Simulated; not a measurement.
# C2H6F2OSi at 11 levels of theory: results, times and hardware

C2H6F2OSi (SMILES CCO[SiH](F)F) has 12 atoms, and is taken here as neutral and with spin multiplicity 1. A run at the CCSD(T)/def2-TZVPP level (281 basis functions) finished in 6.6 min, on 4 threads of an Arm Neoverse V2. Every run below took under ten minutes.

Neighbour distances include: Si–F 1.59 Å, Si–O 1.61 Å, C–O 1.42 Å, C–C 1.51 Å. Single points, run with an electronic-structure code. Hardware for each run: 4 threads of an Arm Neoverse V2.

| Method | Basis | Energy (hartree) | Correlation energy (hartree) | HOMO–LUMO gap (eV) | Dipole (D) | Wall time | Notes |
| --- | --- | --- | --- | --- | --- | --- | --- |
| BLYP-D4 | def2-TZVPP (281 functions) | −644.51783 | – | 7.56 | – | 2.5 s |  |
| revPBE-D4 | def2-TZVPP (281 functions) | −644.40997 | – | 7.69 | – | 2.4 s |  |
| B97M-V | def2-TZVPP (281 functions) | −644.40985 | – | 8.31 | – | 11 s |  |
| r²SCAN-D4 | def2-TZVPP (281 functions) | −644.38679 | – | 8.70 | 1.75 | 6.0 s | also forces |
| CAM-B3LYP-D4 | def2-TZVPP (281 functions) | −644.48510 | – | 12.34 | – | 4.2 s |  |
| HSE06-D4 | def2-TZVPP (281 functions) | −644.06736 | – | 9.31 | – | 3.9 s |  |
| PBE0-D4 | def2-TZVPP (281 functions) | −644.09067 | – | 10.09 | – | 3.6 s |  |
| PBE-QIDH | def2-TZVPP (281 functions) | −643.96364 | – | – | – | 7.0 s | 10 frozen orbitals |
| MP2 | def2-QZVPP (535 functions) | −643.59166 | −1.29580 | – | – | 31 s | 10 frozen orbitals |
| RPA@PBE | def2-TZVPP (281 functions) | −644.07777 | −1.88294 | – | – | 7.5 s | 10 frozen orbitals |
| CCSD(T) | def2-TZVPP (281 functions) | −643.53757 | −1.26889 | – | – | 6.6 min | 10 frozen orbitals |

With matching settings and hardware, PBE-QIDH/def2-TZVPP took about 2.8 times as long as BLYP-D4/def2-TZVPP, RPA@PBE/def2-TZVPP about 3.1 times and CCSD(T)/def2-TZVPP about 160 times. No ratio to BLYP-D4/def2-TZVPP is drawn for r²SCAN-D4/def2-TZVPP or MP2/def2-QZVPP, since the runs differ in settings.

The CCSD(T)/def2-TZVPP run was launched with `dft run in.yaml --threads 4 --pin off --events-out ev --progress --plain --max-ram 10444MiB`.

Times are wall-clock times, each measured once on a host shared with other jobs, which makes it rough. The program was a development build of December 2026, and later builds may differ in speed. Unless noted, its times include a search for a lower state from other starts. Results belong to these settings; their convergence is not shown here.
